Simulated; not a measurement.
# The cost of calculations on ZrSiH6O4

ZrSiH6O4 has 12 atoms, and is taken here as neutral and with spin multiplicity 1. A run at the r²SCAN-D4/def2-SVP level (135 basis functions) needed 1.5 s, on 2 threads of an AMD EPYC 9R45 (Zen 5). Every run below took under ten seconds.

Neighbour distances include: Zr–Si 2.73 Å, Zr–O 2.15 to 2.65 Å, Si–O 1.57 to 1.68 Å, Zr–H 1.88 Å. Single points, computed with an electronic-structure code. Each one ran with 2 threads of an AMD EPYC 9R45 (Zen 5).
- r²SCAN-D4 (def2-SVP, 135 functions; no search from other starts; core potential): 1.5 s; energy −640.73483 hartree
- HF (STO-3G, 62 functions): 0.40 s; energy −4087.81573 hartree

No cost ratio is given, since the runs differ in settings.

The r²SCAN-D4/def2-SVP run was launched with `dft run input.yaml --threads 2 --pin off --max-ram 4350MiB --events-out events.jsonl --progress --plain --runs-dir runs`.

Each time is the wall time of a single run on a shared host, where other jobs can slow it. The program was a development build of December 2026, and later builds may differ in speed. Unless noted, its times include a search for a lower state from other starts. The results hold for the settings shown, and need not be converged.
